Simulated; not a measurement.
What r²SCAN and CCSD(T) cost for C4H6F3NO

C4H6F3NO (SMILES CCNC(=O)C(F)(F)F) has 15 atoms, and is taken here as neutral and with spin multiplicity 1. A run at the CCSD(T)/def2-SVP level (156 basis functions) finished in 80 s, on 4 threads of an Arm Neoverse V1. Every run below took under five minutes.

Neighbour distances include: C–F 1.34 to 1.37 Å, C–O 1.22 Å, C–N 1.36 to 1.45 Å, C–C 1.53 to 1.55 Å. Single points, computed with an electronic-structure code. Each run used 4 threads of an Arm Neoverse V1.

Method   Basis                       Energy (hartree)  Correlation energy (hartree)  Wall time  Notes
MP2      def2-TZVPP (363 functions)  −584.69649        −1.84046                      12 s       9 frozen orbitals
CCSD(T)  def2-SVP (156 functions)    −583.68586        −1.52949                      80 s       9 frozen orbitals

No ratio is drawn from the two times, since the runs differ in settings.

Another geometry was used too. Neighbour distances include: C–F 1.33 to 1.35 Å, C–O 1.21 Å, C–N 1.34 to 1.45 Å, C–C 1.52 to 1.56 Å. Single point, run with an electronic-structure code. Settings: def2-SVP (156 functions); no search from other starts. r²SCAN-D4 took 2.3 s on 4 threads of an Arm Neoverse V1. Result: energy −584.84502 hartree.

The CCSD(T)/def2-SVP run was launched with:
    dft run input.yaml --threads 4 --pin off --max-ram 7830MiB --events-out events.jsonl --progress --plain --runs-dir runs

Times are wall-clock times, each measured once on a host shared with other jobs, which makes it rough. The program was a development build of December 2026, and later builds may differ in speed. Unless noted, its times include a search for a lower state from other starts. The results hold for the settings shown, and need not be converged.
